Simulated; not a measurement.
# Timings for C2H5B2: HF and r²SCAN

C2H5B2 (SMILES B1C2[BH2-]C12) has 9 atoms, and is taken here with a charge of −1 and with spin multiplicity 1. A run at the r²SCAN-D4/def2-SVPD level (120 basis functions) took 3.3 s, on 2 threads of an Arm Neoverse N1. Every run below took under ten seconds.

Neighbour distances: C–C 1.63 Å, B–C 1.49 to 1.59 Å, C–H 1.10 Å, B–H 1.18 to 1.23 Å. Single points, run with an electronic-structure code. Each run used 2 threads of an Arm Neoverse N1.
- r²SCAN-D4 (def2-SVPD, 120 functions; no search from other starts): 3.3 s; energy −128.70472 hartree, HOMO–LUMO gap 4.40 eV
- HF (STO-3G, 25 functions): 0.18 s; energy −126.27176 hartree

No cost ratio is given, since the runs differ in settings.

The r²SCAN-D4/def2-SVPD run was launched with `dft run input.yaml --threads 2 --pin off --max-ram 4350MiB --events-out events.jsonl --progress --plain --runs-dir runs`.

Times are wall-clock times, each measured once on a shared host, where other jobs can slow it. The program was a development build of December 2026, and later builds may differ in speed. Unless noted, its times include a search for a lower state from other starts. The results hold for the settings shown, and need not be converged.
